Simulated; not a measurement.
# What PBE and r²SCAN cost for TaCo2

The system is a crystal of composition TaCo2. A run at the r²SCAN level (6 atoms, 10×10×10 k mesh) needed 2.1 min, on 1 thread of an Intel Xeon 6975P-C (Granite Rapids). Every run below took under five minutes.

Cell: 6 atoms, space group Fd-3m, edges of 4.755 Å, angles of 60°, 12.67 Å³ per atom. Single points with forces, stress, bands on a path, DOS, Bader charges, populations and fields on a grid, computed with an electronic-structure code. Settings: a 10×10×10 k mesh; spin-polarised. Each run used 1 thread of an Intel Xeon 6975P-C (Granite Rapids).
- PBE (plane waves to 420 eV with PAW; started from an earlier run): 73 s; no gap, pressure 0.0 GPa, net moment 1.32 μB
- r²SCAN (plane waves to 500 eV with PAW): 2.1 min; no gap, pressure 3.0 GPa, net moment 6.21 μB

No ratio is drawn from the two times, since the runs differ in settings.

The r²SCAN run was launched with `dft run input.yaml --threads 1 --pin off --max-ram 2560MiB --backend cpu --events-out ev --progress --plain --runs-dir out`.

Each time is the wall time of a single run on a shared host, where other jobs can slow it. The program was a development build of December 2026, and later builds may differ in speed. With spin, its times can include a search for a lower state. Some runs may not have reached the lowest state. Results belong to these settings; their convergence is not shown here.
